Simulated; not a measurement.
# What BLYP and CCSD(T) cost for C3H5N

C3H5N (SMILES C=C=CN) has 9 atoms, and is taken here as neutral and with spin multiplicity 1. A run at the CCSD(T)/def2-TZVPP level (194 basis functions) took 61 s, on 2 threads of an Arm Neoverse V1.

Neighbour distances: C–N 1.40 Å, C–C 1.30 to 1.31 Å, N–H 1.01 Å, C–H 1.09 Å. Single points, run with an electronic-structure code. Each one ran with 2 threads of an Arm Neoverse V1.

| Method | Basis | Energy (hartree) | Correlation energy (hartree) | HOMO–LUMO gap (eV) | Dipole (D) | Wall time | Notes |
| --- | --- | --- | --- | --- | --- | --- | --- |
| BLYP-D4 | def2-TZVPP (194 functions) | −172.02453 | – | 3.95 | – | 1.9 s |  |
| revPBE-D4 | def2-TZVPP (194 functions) | −172.04964 | – | 4.01 | – | 1.9 s |  |
| B97M-V | def2-TZVPP (194 functions) | −172.07110 | – | 4.53 | – | 8.5 s |  |
| r²SCAN-D4 | def2-TZVPP (194 functions) | −171.97430 | – | 4.47 | 1.42 | 4.5 s | also forces |
| HSE06-D4 | def2-TZVPP (194 functions) | −171.86182 | – | 5.36 | – | 2.7 s |  |
| LC-ωPBE | def2-TZVPP (194 functions) | −171.95371 | – | 11.06 | – | 2.3 s |  |
| PBE0-D4 | def2-TZVPP (194 functions) | −171.87175 | – | 6.13 | – | 2.5 s |  |
| PBE-QIDH | def2-TZVPP (194 functions) | −171.83465 | – | – | – | 4.5 s | 4 frozen orbitals |
| MP2 | def2-QZVPP (378 functions) | −171.69808 | −0.73059 | – | – | 19 s | 4 frozen orbitals |
| RPA@PBE | def2-TZVPP (194 functions) | −172.03379 | −1.11311 | – | – | 4.7 s | 4 frozen orbitals |
| CCSD(T) | def2-TZVPP (194 functions) | −171.70670 | −0.74703 | – | – | 61 s | 4 frozen orbitals |

At the same numerical settings on the same kind of machine, PBE-QIDH/def2-TZVPP took about 2.4 times as long as BLYP-D4/def2-TZVPP, RPA@PBE/def2-TZVPP about 2.5 times and CCSD(T)/def2-TZVPP about 33 times. No ratio to BLYP-D4/def2-TZVPP is drawn for r²SCAN-D4/def2-TZVPP or MP2/def2-QZVPP, since the runs differ in settings.

The CCSD(T)/def2-TZVPP run was launched with `dft run in.yaml --threads 2 --pin off --events-out ev --progress --plain --max-ram 4352MiB`.

Each time is the wall time of a single run on a shared host, where other jobs can slow it. The times of the program are those of a development build of December 2026. Unless noted, its times include a search for a lower state from other starts. The results hold for the settings shown, and need not be converged.
